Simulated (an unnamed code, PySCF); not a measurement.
# How long does CCSD(T) take for C5H4Cl2O2?

C5H4Cl2O2 (SMILES C=C(CC(=O)Cl)C(=O)Cl) has 13 atoms, and is taken here as neutral and with spin multiplicity 1. A run at the CCSD(T)/def2-SVP level (154 basis functions) needed 49 s in the unnamed code, on 4 threads of an Arm Neoverse V2.

Neighbour distances: C–Cl 1.80 to 1.81 Å, C–O 1.18 to 1.19 Å, C–C 1.34 to 1.52 Å, C–H 1.09 to 1.10 Å. Single points, run with the unnamed code. Each run used 4 threads of an Arm Neoverse V2.

| Method | Basis | Energy (hartree) | Correlation energy (hartree) | Wall time | Notes |
| --- | --- | --- | --- | --- | --- |
| MP2 | def2-TZVPP (357 functions) | −1262.16354 | −1.62941 | 13 s | 17 frozen orbitals |
| CCSD(T) | def2-SVP (154 functions) | −1261.21020 | −1.38892 | 49 s | 17 frozen orbitals |

No cost ratio is given, since the runs differ in settings.

Another geometry was used too. Neighbour distances: C–Cl 1.77 Å, C–O 1.18 to 1.19 Å, C–C 1.33 to 1.50 Å, C–H 1.08 to 1.09 Å. NMR calculation, computed with PySCF 2.14.0 (with in-house routines). Settings: aug-cc-pVDZ (251 functions); density fitting; continuum solvent, acetone; LC-ωPBE. Result: mean C shielding 60.9 ppm, mean H shielding 25.96 ppm, HOMO–LUMO gap 11.06 eV.

Neighbour distances: C–Cl 1.77 Å, C–O 1.18 to 1.19 Å, C–C 1.33 to 1.50 Å, C–H 1.08 to 1.09 Å. Single point, computed with the unnamed code. Settings: def2-SVP (154 functions); no search from other starts. r²SCAN-D4 took 2.5 s on 4 threads of an Arm Neoverse V2. Result: energy −1262.99723 hartree.

The CCSD(T)/def2-SVP run was launched with `dft run input.yaml --threads 4 --pin off --max-ram 7830MiB --events-out events.jsonl --progress --plain --runs-dir runs`.

Times are wall-clock times, each measured once on a shared host, where other jobs can slow it. The unnamed code was a development build of December 2026, and later builds may differ in speed. Unless noted, its times include a search for a lower state from other starts. The results hold for the settings shown, and need not be converged.
